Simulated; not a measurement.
# The cost of calculations on CH6ClInSn

CH6ClInSn has 10 atoms, and is taken here as neutral and with spin multiplicity 1. A run at the r²SCAN-D4/def2-SVP level (114 basis functions) needed 2.8 s, on 2 threads of an Intel Xeon Platinum 8488C (Sapphire Rapids). Every run below took under ten seconds.

Neighbour distances include: In–Sn 3.49 Å, In–Cl 2.85 Å, Sn–C 2.28 Å, Sn–H 2.01 Å. No bond of normal length joins CH5ClInSn and H, which come within 2.17 Å. Single points, computed with an electronic-structure code. Hardware for each run: 2 threads of an Intel Xeon Platinum 8488C (Sapphire Rapids).
- r²SCAN-D4 (def2-SVP, 114 functions; no search from other starts; core potential): 2.8 s; energy −906.23349 hartree, HOMO–LUMO gap 2.62 eV
- HF (STO-3G, 74 functions): 1.9 s; energy −12141.46718 hartree

No cost ratio is given, since the runs differ in settings.

The r²SCAN-D4/def2-SVP run was launched with `dft run input.yaml --threads 2 --pin off --max-ram 4350MiB --events-out events.jsonl --progress --plain --runs-dir runs`.

Times are wall-clock times, each measured once on a shared host, where other jobs can slow it. The times of the program are those of a development build of December 2026. Unless noted, its times include a search for a lower state from other starts. Results belong to these settings; their convergence is not shown here.
